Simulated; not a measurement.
# C6H4Si: results and run times by method

C6H4Si (SMILES [CH][C][C][C][CH+][CH+][SiH-2]) has 11 atoms, and is taken here as neutral and with spin multiplicity 1. A run at the r²SCAN-D4/def2-SVP level (122 basis functions) took 1.7 s, on 2 threads of an Arm Neoverse V2.

Neighbour distances: Si–C 1.87 Å, C–C 1.21 to 1.40 Å, Si–H 1.49 Å, C–H 1.05 to 1.09 Å. Single points, computed with an electronic-structure code. Hardware for each run: 2 threads of an Arm Neoverse V2.

| Method | Basis | Energy (hartree) | HOMO–LUMO gap (eV) | Wall time | Notes |
| --- | --- | --- | --- | --- | --- |
| r²SCAN-D4 | def2-SVP (122 functions) | −519.87995 | 1.64 | 1.7 s | no search from other starts |
| HF | STO-3G (43 functions) | −512.08308 | – | 0.18 s |  |

No ratio is drawn from the two times, since the runs differ in settings.

The r²SCAN-D4/def2-SVP run was launched with `dft run input.yaml --threads 2 --pin off --max-ram 5220MiB --events-out events.jsonl --progress --plain --runs-dir runs`.

Each time is the wall time of a single run on a host shared with other jobs, which makes it rough. The times of the program are those of a development build of December 2026. Unless noted, its times include a search for a lower state from other starts. Results belong to these settings; their convergence is not shown here.
